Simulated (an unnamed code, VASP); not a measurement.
# The cost of calculations on NaSb3Te2

The system is a crystal of composition NaSb3Te2. A relaxation of cell and atoms at the r²SCAN+rVV10 level (6 atoms, 6×6×4 k mesh) finished in 1.9 h in VASP, with 1 MPI rank on an Intel Xeon.

Starting cell: 6 atoms, space group P-3m1, edges of 6.160, 6.160 and 6.101 Å, angles of 90°, 90° and 120°, 33.41 Å³ per atom. Relaxation of cell and atoms, run with VASP 6.6.1. Settings: plane waves to 550 eV with PAW (Na_pv, Sb, Te); a 6×6×4 k mesh; no spin polarisation. r²SCAN+rVV10 took 1.9 h with 1 MPI rank on an Intel Xeon. Result: relaxed volume 35.49 Å³/atom, no gap.

The time of r²SCAN+rVV10 includes a first relaxation with PBE, which took 13 min.

Starting cell: 6 atoms, space group P-3m1, edges of 5.971, 5.971 and 6.449 Å, angles of 90°, 90° and 120°, 33.18 Å³ per atom. Relaxation of cell and atoms, run with the unnamed code. Settings: plane waves to 420 eV with PAW; a 6×6×4 k mesh; no spin polarisation; PBEsol. Result: relaxed volume 33.41 Å³/atom, no gap.

Each step of the r²SCAN+rVV10 run was launched with `mpirun -np 1 vasp_std > vasp.out`.

Times are wall-clock times, each measured once on a host shared with other jobs, which makes it rough. The unnamed code was a development build of December 2026. Results belong to these settings; their convergence is not shown here.
